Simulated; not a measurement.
# Timings for InGeSiHCl: HF and r²SCAN

InGeSiHCl (SMILES [H].[Si]1[Ge][Cl]->[In]1) has 5 atoms, and is taken here as neutral and with spin multiplicity 2. A run at the r²SCAN-D4/def2-SVP level (99 basis functions) needed 3.3 s, on 2 threads of an Intel Xeon 6975P-C (Granite Rapids). Every run below took under ten seconds.

Neighbour distances: In–Cl 2.72 Å, In–Si 2.95 Å, Ge–Cl 2.40 Å, Ge–Si 2.45 Å. No bond of normal length joins InGeSiCl and H, which come within 2.00 Å. Single points, computed with an electronic-structure code. Settings: unrestricted. Each one ran with 2 threads of an Intel Xeon 6975P-C (Granite Rapids).

| Method | Basis | Energy (hartree) | Wall time | Notes |
| --- | --- | --- | --- | --- |
| r²SCAN-D4 | def2-SVP (99 functions) | −3016.93209 | 3.3 s | no search from other starts; core potential |
| HF | STO-3G (64 functions) | −8475.29203 | 2.8 s |  |

No cost ratio is given, since the runs differ in settings. ⟨S²⟩ of the unrestricted determinant reaches 0.90, against 0.75 for a pure spin state.

The r²SCAN-D4/def2-SVP run was launched with `dft run input.yaml --threads 2 --pin off --max-ram 4350MiB --events-out events.jsonl --progress --plain --runs-dir runs`.

Each time is the wall time of a single run on a shared host, where other jobs can slow it. The times of the program are those of a development build of December 2026. Unless noted, its times include a search for a lower state from other starts. The results hold for the settings shown, and need not be converged.
